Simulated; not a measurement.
# ZnSe: results and run times by method

The system is a crystal of composition ZnSe. A run at the G₀W₀@PBE level (4 atoms, 6×6×2 k mesh) finished in 11 min, on 2 threads of an Arm Neoverse N1.

Cell: 4 atoms, space group P6_3mc, edges of 4.000, 4.000 and 6.569 Å, angles of 90°, 90° and 120°, 22.75 Å³ per atom. Single points, run with an electronic-structure code. Settings: no spin polarisation.

| Method | Basis | k mesh | Gap (eV) | Pressure (GPa) | Wall time | Hardware | Notes |
| --- | --- | --- | --- | --- | --- | --- | --- |
| PBE | PAW, 420 eV | 12×12×4 | 1.33 | 2.2 | 27 s | 2 threads, Arm Neoverse N1 | also forces, stress and bands on a path |
| r²SCAN | PAW, 500 eV | 12×12×4 | 1.92 | 0.0 | 46 s | 2 threads, Arm Neoverse N1 | also forces, stress, bands on a path and fields on a grid |
| HSE06 | PAW, 420 eV | 6×6×2 | 2.46 | 1.2 | 26 s | 4 threads, Arm Neoverse V1 | also forces and stress |
| HSE06 | PAW, 420 eV | 6×6×4 | 2.46 | 1.2 | 5.9 min | 2 threads, Arm Neoverse N1 | also forces, stress, bands on a path and fields on a grid |
| PBE0 | PAW, 420 eV | 6×6×4 | 3.08 | 1.0 | 6.3 min | 2 threads, Arm Neoverse N1 | also forces, stress, bands on a path and fields on a grid |
| G₀W₀@PBE | PAW, 420 eV | 6×6×2 | 2.41 | – | 11 min | 2 threads, Arm Neoverse N1 | 271 empty bands; screening to 120 eV; contour deformation |

No ratio to PBE is drawn for the higher levels, since the runs differ in hardware or settings. The 2.41 eV of G₀W₀@PBE is a quasiparticle gap; its starting point has 1.33 eV.

Another cell: 4 atoms, space group P6_3mc, edges of 3.977, 3.977 and 6.532 Å, angles of 90°, 90° and 120°, 22.36 Å³ per atom. Single points with forces, bands on a path and populations, run with an electronic-structure code. Settings: a 7×7×4 k mesh; no spin polarisation. Hardware for each run: one NVIDIA GB200 GPU and 8 threads of an Arm Neoverse V2.

| Method | Basis | Gap (eV) | Wall time | Notes |
| --- | --- | --- | --- | --- |
| PBEsol | PAW, 420 eV | 1.28 | 2.3 s | also stress |
| r²SCAN | PAW, 500 eV | 2.00 | 2.4 s |  |
| HSE06 | PAW, 420 eV | 2.54 | 93 s |  |

No ratio to PBEsol is drawn for r²SCAN or HSE06, since the runs differ in settings. The gap is 1.26 eV wider with HSE06 than with PBEsol.

Starting cell: 4 atoms, space group P6_3mc, edges of 4.049, 4.049 and 6.643 Å, angles of 90°, 90° and 120°, 23.58 Å³ per atom. Relaxations of cell and atoms, run with an electronic-structure code. Settings: a 6×6×4 k mesh; no spin polarisation. Each run used 2 threads of an Arm Neoverse N1.

| Method | Basis | Relaxed volume (Å³/atom) | Gap (eV) | Wall time | Notes |
| --- | --- | --- | --- | --- | --- |
| PBEsol | PAW, 420 eV | 22.37 | 1.28 | 23 s |  |
| r²SCAN | PAW, 500 eV | 22.75 | 1.92 | 57 s | also fields on a grid |

No cost ratio is given, since the runs differ in settings.

The G₀W₀@PBE run was launched with `dft run input.yaml --threads 2 --pin off --max-ram 2211MiB --backend cpu --events-out ev --progress --plain --runs-dir out`.

Times are wall-clock times, each measured once on a host shared with other jobs, which makes it rough. Other jobs may have used the GPU too. The times of the program are those of a development build of December 2026. Gaps are read on the k mesh, which can miss the band edges. Results belong to these settings; their convergence is not shown here.
